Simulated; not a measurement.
# ZnGaSiHF at 2 levels of theory: results, times and hardware

ZnGaSiHF has 5 atoms, and is taken here as neutral and with spin multiplicity 2. A run at the r²SCAN-D4/def2-SVP level (100 basis functions) took 7.2 s, on 2 threads of an Arm Neoverse V2.

Neighbour distances: Zn–Ga 2.59 Å, Ga–Si 2.43 Å, Ga–F 1.87 Å, Ga–H 1.67 Å. Single points, run with an electronic-structure code. Settings: unrestricted. Hardware for each run: 2 threads of an Arm Neoverse V2.
- r²SCAN-D4 (def2-SVP, 100 functions; no search from other starts): 7.2 s; energy −4093.35740 hartree
- HF (STO-3G, 51 functions): 40 s; energy −4042.57828 hartree

No ratio is drawn from the two times, since the runs differ in settings. ⟨S²⟩ of the unrestricted determinant reaches 2.82, against 0.75 for a pure spin state.

The r²SCAN-D4/def2-SVP run was launched with `dft run input.yaml --threads 2 --pin off --max-ram 4350MiB --events-out events.jsonl --progress --plain --runs-dir runs`.

Times are wall-clock times, each measured once on a host shared with other jobs, which makes it rough. The program was a development build of December 2026, and later builds may differ in speed. Unless noted, its times include a search for a lower state from other starts. Results belong to these settings; their convergence is not shown here.
